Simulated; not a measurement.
# B2H3Br at 11 levels of theory: results, times and hardware

B2H3Br (SMILES BBBr) has 6 atoms, and is taken here as neutral and with spin multiplicity 1. A run at the CCSD(T)/def2-TZVPP level (152 basis functions) finished in 24 s, on 2 threads of an Arm Neoverse V1.

Neighbour distances: B–Br 1.92 Å, B–B 1.64 Å, B–H 1.19 to 1.20 Å. Single points, computed with an electronic-structure code. Each one ran with 2 threads of an Arm Neoverse V1.

| Method | Basis | Energy (hartree) | Correlation energy (hartree) | HOMO–LUMO gap (eV) | Dipole (D) | Wall time | Notes |
| --- | --- | --- | --- | --- | --- | --- | --- |
| LDA | def2-TZVPP (152 functions) | −2621.48769 | – | 3.40 | – | 0.85 s |  |
| revPBE-D4 | def2-TZVPP (152 functions) | −2625.42710 | – | 3.69 | – | 1.4 s |  |
| B97M-V | def2-TZVPP (152 functions) | −2625.21414 | – | 4.24 | – | 7.5 s |  |
| r²SCAN-D4 | def2-TZVPP (152 functions) | −2625.60012 | – | 4.25 | 0.74 | 3.4 s | also forces |
| HSE06-D4 | def2-TZVPP (152 functions) | −2625.28089 | – | 5.08 | – | 2.2 s |  |
| LC-ωPBE | def2-TZVPP (152 functions) | −2625.25097 | – | 10.87 | – | 1.8 s |  |
| PBE0-D4 | def2-TZVPP (152 functions) | −2625.28078 | – | 5.86 | – | 1.9 s |  |
| B2PLYP | def2-TZVPP (152 functions) | −2625.21443 | – | – | – | 3.3 s | 11 frozen orbitals |
| MP2 | def2-QZVPP (293 functions) | −2624.39216 | −0.80184 | – | – | 11 s | 11 frozen orbitals |
| RPA@PBE | def2-TZVPP (152 functions) | −2624.29750 | −0.79443 | – | – | 2.8 s | 11 frozen orbitals |
| CCSD(T) | def2-TZVPP (152 functions) | −2624.05971 | −0.52106 | – | – | 24 s | 11 frozen orbitals |

At the same numerical settings on the same kind of machine, B2PLYP/def2-TZVPP took about 2.3 times as long as revPBE-D4/def2-TZVPP, RPA@PBE/def2-TZVPP about 1.9 times and CCSD(T)/def2-TZVPP about 17 times. No ratio to revPBE-D4/def2-TZVPP is drawn for r²SCAN-D4/def2-TZVPP or MP2/def2-QZVPP, since the runs differ in settings.

The CCSD(T)/def2-TZVPP run was launched with `dft run in.yaml --threads 2 --pin off --events-out ev --progress --plain --max-ram 4352MiB`.

Times are wall-clock times, each measured once on a shared host, where other jobs can slow it. The program was a development build of December 2026, and later builds may differ in speed. Unless noted, its times include a search for a lower state from other starts. The results hold for the settings shown, and need not be converged.
